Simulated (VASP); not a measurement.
# What PBE and r²SCAN cost for Al2BN3

The system is a crystal of composition Al2BN3. A run at the r²SCAN level (6 atoms, 14×14×6 k mesh) needed 9.0 min in VASP, with 1 MPI rank on an AMD EPYC (Zen 5).

Cell: 6 atoms, space group P4/mmm, edges of 2.782, 2.782 and 7.649 Å, angles of 90°, 9.86 Å³ per atom. Single points with forces and stress, computed with VASP 6.6.1. Settings: a 14×14×6 k mesh; no spin polarisation.
- PBE (plane waves to 520 eV with PAW (Al, B, N)): 2.3 min with 1 MPI rank on an Intel Xeon Platinum 8259CL (Cascade Lake); no gap, pressure −0.2 GPa, largest force 0.024 eV/Å
- r²SCAN (plane waves to 660 eV with PAW (Al, B, N); also fields on a grid): 9.0 min with 1 MPI rank on an AMD EPYC (Zen 5); no gap, pressure −4.6 GPa, largest force 0.207 eV/Å

No cost ratio is given, since the runs differ in hardware and settings. The time of r²SCAN includes a first step with PBE, which took 2.1 min.

Each step of the r²SCAN run was launched with `mpirun -np 1 vasp_std > vasp.out`.

Times are wall-clock times, each measured once on a host shared with other jobs, which makes it rough. The results hold for the settings shown, and need not be converged.
